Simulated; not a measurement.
# The cost of calculations on Cu2Al3

The system is a crystal of composition Cu2Al3. A run at the r²SCAN level (5 atoms, 12×12×6 k mesh) needed 26 s, on 1 thread of an AMD EPYC 7R43 (Zen 3).

Cell: 5 atoms, space group P-3m1, edges of 4.142, 4.142 and 5.038 Å, angles of 90°, 90° and 120°, 14.97 Å³ per atom. Single points with forces and stress, computed with an electronic-structure code. Settings: a 12×12×6 k mesh; no spin polarisation. Each one ran with 1 thread of an AMD EPYC 7R43 (Zen 3).
- PBE (plane waves to 420 eV with PAW; also bands on a path, DOS, Bader charges, populations and fields on a grid): 1.7 min; no gap, pressure 0.0 GPa, largest force 0.001 eV/Å
- r²SCAN (plane waves to 500 eV with PAW): 26 s; no gap, pressure −3.3 GPa, largest force 0.074 eV/Å

No ratio is drawn from the two times, since the runs differ in settings.

Starting cell: 5 atoms, space group P-3m1, edges of 4.076, 4.076 and 4.946 Å, angles of 90°, 90° and 120°, 14.23 Å³ per atom. Relaxation of cell and atoms, computed with an electronic-structure code. Settings: plane waves to 500 eV with PAW; a 12×12×8 k mesh; no spin polarisation. r²SCAN took 3.3 min on 1 thread of an Intel Xeon Platinum 8259CL (Cascade Lake). Result: relaxed volume 14.54 Å³/atom, no gap.

The r²SCAN (single point) run was launched with `dft run input.yaml --threads 1 --pin off --max-ram 2560MiB --backend cpu --events-out ev --progress --plain --runs-dir out`.

Times are wall-clock times, each measured once on a shared host, where other jobs can slow it. The times of the program are those of a development build of December 2026. Results belong to these settings; their convergence is not shown here.
